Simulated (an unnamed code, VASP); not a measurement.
# Na32H31 at 2 levels of theory: results, times and hardware

The system is a supercell of composition Na32H31 with a charge of +1 per cell. A run at the HSE06 level (63 atoms, 1×1×1 shifted k mesh) finished in 6.1 s in the unnamed code, on one NVIDIA GB200 GPU and 8 threads of an Arm Neoverse V2.

Cell: 63 atoms, edges of 9.586 Å, angles of 90°, 13.98 Å³ per atom. Single point with forces, populations and analysis of states, computed with the unnamed code. Settings: plane waves to 420 eV with PAW; a 1×1×1 shifted k mesh; no spin polarisation; symmetry off. HSE06 took 6.1 s on one NVIDIA GB200 GPU and 8 threads of an Arm Neoverse V2. Result: largest force 0.025 eV/Å.

At one k point in this cell, the results of HSE06 may be off.

The cell is the same as above. Single point with forces, stress and fields on a grid, run with VASP 6.6.1. Settings: plane waves to 520 eV with PAW (H, Na_pv); a 1×1×1 shifted k mesh; no spin polarisation; symmetry off; PBEsol. Result: largest force 0.029 eV/Å.

The HSE06 run was launched with `dft run in.yaml --threads 8 --pin off --max-ram 118750MiB --runs-dir r --events-out ev --progress --plain --backend cuda --devices 0, --max-vram 170GiB`.

Times are wall-clock times, each measured once on a shared host, where other jobs can slow it. Other jobs may have used the GPU too. The unnamed code was a development build of December 2026, and later builds may differ in speed. Results belong to these settings; their convergence is not shown here.
